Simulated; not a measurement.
How long does PBE0 take for CdCl4?

CdCl4 has 5 atoms, and is taken here with a charge of −1 and with spin multiplicity 2. A run at the PBE0-D4/def2-TZVPD level (224 basis functions) finished in 14 s, on 4 threads of an Arm Neoverse V1, building on an earlier run.

Neighbour distances: Cd–Cl 2.40 to 2.65 Å. Single points, computed with an electronic-structure code. Settings: def2-TZVPD (224 functions); unrestricted; no search from other starts; core potential; started from an earlier run. Hardware for each run: 4 threads of an Arm Neoverse V1.

Method   Energy (hartree)  Wall time
PBE-D4   −2008.10319       6.0 s
PBE0-D4  −2008.23659       14 s

No cost ratio is given, because of a start from an earlier run.

The PBE0-D4 run was launched with:
    dft run in.yaml --threads 4 --pin off --events-out ev --progress --plain --max-ram 3916MiB

Times are wall-clock times, each measured once on a host shared with other jobs, which makes it rough. The program was a development build of December 2026, and later builds may differ in speed. The results hold for the settings shown, and need not be converged.
